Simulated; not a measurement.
# Timings for CH4FInS: ωB97X-V and PBE0

CH4FInS has 8 atoms, and is taken here with a charge of −1 and with spin multiplicity 2. A run at the PBE0/def2-TZVPD level (215 basis functions) finished in 37 s, on 1 thread of an AMD EPYC (Zen 3).

Neighbour distances include: In–S 2.44 Å, In–F 2.00 Å, In–C 2.19 Å, S–H 1.37 Å. Single point, run with an electronic-structure code. Settings: def2-TZVPD (215 functions); unrestricted; no search from other starts; core potential. PBE0 took 37 s on 1 thread of an AMD EPYC (Zen 3). Result: energy −728.55181 hartree.

Another geometry was used too. Neighbour distances include: In–S 2.37 Å, In–F 1.96 Å, In–C 2.13 Å, S–H 1.34 Å. Single point with forces, run with an electronic-structure code. Settings: def2-TZVP (173 functions); unrestricted; core potential. ωB97X-V took 63 s on 4 threads of an Arm Neoverse V1. Result: energy −728.67820 hartree.

The PBE0/def2-TZVPD run was launched with `dft run input.yaml --threads 1 --pin off --max-ram 2610MiB --events-out events.jsonl --progress --plain --runs-dir runs`.

Times are wall-clock times, each measured once on a host shared with other jobs, which makes it rough. The times of the program are those of a development build of December 2026. Unless noted, its times include a search for a lower state from other starts. Results belong to these settings; their convergence is not shown here.
